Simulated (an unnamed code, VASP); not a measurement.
# RbFeF3: results and run times by method

The system is a crystal of composition RbFeF3. A run at the HSE06 level (5 atoms, 4×4×4 k mesh) finished in 3.3 h in VASP, with 1 MPI rank on an AMD EPYC (Zen 5).

Cell: 5 atoms, space group Pm-3m, edges of 4.146 Å, angles of 90°, 14.26 Å³ per atom. Single point with populations, computed with VASP 6.6.1. Settings: plane waves to 520 eV with PAW (F, Fe, Rb_sv); a 4×4×4 k mesh; spin-polarised. HSE06 took 3.3 h with 1 MPI rank on an AMD EPYC (Zen 5). Result: gap 1.44 eV, pressure 2.8 GPa, net moment 4.00 μB.

The time of HSE06 includes a first step with PBE, which took 26 s.

Starting cell: 5 atoms, space group Pm-3m, edges of 4.221 Å, angles of 90°, 15.04 Å³ per atom. Relaxation of cell and atoms, run with the unnamed code. Further output: fields on a grid. Settings: plane waves to 420 eV with PAW; a 5×5×5 k mesh; spin-polarised; PBE. Result: relaxed volume 14.99 Å³/atom, no gap, net moment 4.00 μB.

Each step of the HSE06 run was launched with `mpirun -np 1 vasp_std > vasp.out`.

Times are wall-clock times, each measured once on a shared host, where other jobs can slow it. The unnamed code was a development build of December 2026. Gaps are read on the k mesh, which can miss the band edges. Results belong to these settings; their convergence is not shown here.
